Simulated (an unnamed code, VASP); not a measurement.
# Timings for VO: PBE and r²SCAN

The system is a crystal of composition VO. A run at the r²SCAN+U level (2 atoms, 7×7×7 k mesh) finished in 80 s in VASP, with 1 MPI rank on an Intel Xeon Platinum 8488C (Sapphire Rapids).

Cell: 2 atoms, space group Fm-3m, edges of 3.143 Å, angles of 60°, 10.97 Å³ per atom. Single points with populations, computed with VASP 6.6.1. Settings: spin-polarised.

| Method | Basis | k mesh | Gap (eV) | Pressure (GPa) | Net moment (μB) | Wall time | Hardware | Notes |
| --- | --- | --- | --- | --- | --- | --- | --- | --- |
| PBE+U | PAW (O, V_sv), 600 eV | 10×10×10 | 0.83 | 1.9 | 3.00 | 73 s | 1 MPI rank, Intel Xeon Platinum 8375C (Ice Lake) | U = 3.25 eV on V |
| r²SCAN+U | PAW (O, V_sv), 660 eV | 7×7×7 | 1.49 | −2.5 | 3.00 | 80 s | 1 MPI rank, Intel Xeon Platinum 8488C (Sapphire Rapids) | U = 2.51 eV on V |

No ratio is drawn from the two times, since the runs differ in hardware and settings. The time of r²SCAN+U includes a first step with PBE, which took 22 s. A busy host probably lengthened the run of r²SCAN+U.

Starting cell: 2 atoms, space group Fm-3m, edges of 3.114 Å, angles of 60°, 10.68 Å³ per atom. Relaxation of cell and atoms, run with the unnamed code. Further output: fields on a grid. Settings: plane waves to 500 eV with PAW; a 7×7×7 k mesh; spin-polarised; r²SCAN. Result: relaxed volume 10.42 Å³/atom, no gap, net moment 2.97 μB.

Each step of the r²SCAN+U run was launched with `mpirun -np 1 vasp_std > vasp.out`.

Each time is the wall time of a single run on a shared host, where other jobs can slow it. Gaps are read on the k mesh, which can miss the band edges. The results hold for the settings shown, and need not be converged.
